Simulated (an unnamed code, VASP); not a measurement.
# USe at 3 levels of theory: results, times and hardware

The system is a crystal of composition USe. A run at the PBE0 level (2 atoms, 3×3×3 k mesh) needed 12 min in VASP, with 1 MPI rank on an Intel Xeon Platinum 8375C (Ice Lake).

Cell: 2 atoms, space group Fm-3m, edges of 4.118 Å, angles of 60°, 24.69 Å³ per atom. Single points, run with VASP 6.6.1.
- PBE (plane waves to 500 eV with PAW (Se, U); 10×10×10 mesh; spin-polarised; also populations): 83 s with 1 MPI rank on an Intel Xeon Platinum 8488C (Sapphire Rapids); no gap, pressure −4.1 GPa, net moment 2.66 μB
- PBE0 (plane waves to 400 eV with PAW (Se, U); 3×3×3 mesh; no spin polarisation): 12 min with 1 MPI rank on an Intel Xeon Platinum 8375C (Ice Lake); no gap, pressure −8.1 GPa

No cost ratio is given, since the runs differ in hardware and settings. The time of PBE0 includes a first step with PBE, which took 8.0 s.

Another cell: 4 atoms, space group Fm-3m, edges of 4.050, 7.014 and 4.050 Å, angles of 90°, 90° and 54.7°, 23.48 Å³ per atom. Single point with forces, stress and fields on a grid, computed with the unnamed code. Settings: plane waves to 500 eV with PAW; a 6×4×5 k mesh; no spin polarisation; r²SCAN. Result: no gap, pressure −3.7 GPa.

Each step of the PBE0 run was launched with `mpirun -np 1 vasp_std > vasp.out`.

Times are wall-clock times, each measured once on a shared host, where other jobs can slow it. The unnamed code was a development build of December 2026. The 3×3×3 mesh is coarse, and a denser one would cost more. Some runs may not have reached the lowest state. Results belong to these settings; their convergence is not shown here.
